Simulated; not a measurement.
# Timings for B2Cl6: HF and r²SCAN

B2Cl6 (SMILES Cl[Cl+][B-]([Cl+]Cl)=[B-](Cl)Cl) has 8 atoms, and is taken here as neutral and with spin multiplicity 1. A run at the r²SCAN-D4/def2-SVP level (136 basis functions) took 4.2 s, on 2 threads of an Arm Neoverse V1. Every run below took under ten seconds.

Neighbour distances: Cl–Cl 2.35 Å, B–Cl 1.73 to 1.74 Å, B–B 1.67 Å. Single points, run with an electronic-structure code. Each one ran with 2 threads of an Arm Neoverse V1.

| Method | Basis | Energy (hartree) | HOMO–LUMO gap (eV) | Wall time | Notes |
| --- | --- | --- | --- | --- | --- |
| r²SCAN-D4 | def2-SVP (136 functions) | −2809.80695 | 0.92 | 4.2 s | no search from other starts |
| HF | STO-3G (64 functions) | −2776.08603 | – | 1.1 s |  |

No ratio is drawn from the two times, since the runs differ in settings.

The r²SCAN-D4/def2-SVP run was launched with `dft run input.yaml --threads 2 --pin off --max-ram 6090MiB --events-out events.jsonl --progress --plain --runs-dir runs`.

Times are wall-clock times, each measured once on a host shared with other jobs, which makes it rough. The program was a development build of December 2026, and later builds may differ in speed. Unless noted, its times include a search for a lower state from other starts. The results hold for the settings shown, and need not be converged.
